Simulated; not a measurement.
# How long does r²SCAN take for C5H10FN?

C5H10FN (SMILES NC1CCC1CF) has 17 atoms, and is taken here as neutral and with spin multiplicity 1. A run at the r²SCAN-D4/def2-SVP level (148 basis functions) finished in 2.0 s, on 4 threads of an Arm Neoverse V1. Every run below took under ten seconds.

Neighbour distances include: C–F 1.38 Å, C–N 1.44 Å, C–C 1.52 to 1.55 Å, N–H 1.01 Å. Single points, computed with an electronic-structure code. Hardware for each run: 4 threads of an Arm Neoverse V1.

| Method | Basis | Energy (hartree) | Wall time | Notes |
| --- | --- | --- | --- | --- |
| r²SCAN-D4 | def2-SVP (148 functions) | −350.64953 | 2.0 s | no search from other starts |
| HF | STO-3G (45 functions) | −344.61130 | 0.20 s |  |

No cost ratio is given, since the runs differ in settings.

The r²SCAN-D4/def2-SVP run was launched with `dft run input.yaml --threads 4 --pin off --max-ram 7830MiB --events-out events.jsonl --progress --plain --runs-dir runs`.

Times are wall-clock times, each measured once on a shared host, where other jobs can slow it. The times of the program are those of a development build of December 2026. Unless noted, its times include a search for a lower state from other starts. Results belong to these settings; their convergence is not shown here.
